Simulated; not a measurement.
# Timings for InAl2Sb2P: PBE and r²SCAN

The system is a crystal of composition InAl2Sb2P. A run at the r²SCAN level (6 atoms, 12×12×4 k mesh) took 2.4 min, on 1 thread of an Intel Xeon at 2.5 GHz (Skylake/Cascade Lake). Every run below took under ten minutes.

Starting cell: 6 atoms, space group P3m1, edges of 4.362, 4.362 and 10.552 Å, angles of 90°, 90° and 120°, 28.98 Å³ per atom. Relaxation of cell and atoms, computed with an electronic-structure code. Settings: plane waves to 420 eV with PAW; a 12×12×4 k mesh; no spin polarisation. PBE took 6.6 min on 1 thread of an Intel Xeon at 2.5 GHz (Skylake/Cascade Lake). Result: relaxed volume 28.84 Å³/atom, gap 0.18 eV.

Another cell: 6 atoms, space group P3m1, edges of 4.343, 4.343 and 10.594 Å, angles of 90°, 90° and 120°, 28.84 Å³ per atom. Single point with forces and stress, computed with an electronic-structure code. Settings: plane waves to 500 eV with PAW; a 12×12×4 k mesh; no spin polarisation. r²SCAN took 2.4 min on 1 thread of an Intel Xeon at 2.5 GHz (Skylake/Cascade Lake). Result: gap 0.52 eV, pressure −1.4 GPa, largest force 0.031 eV/Å.

The r²SCAN run was launched with `dft run input.yaml --threads 1 --pin off --max-ram 2560MiB --backend cpu --events-out ev --progress --plain --runs-dir out`.

Each time is the wall time of a single run on a host shared with other jobs, which makes it rough. The times of the program are those of a development build of December 2026. Gaps are read on the k mesh, which can miss the band edges. Results belong to these settings; their convergence is not shown here.
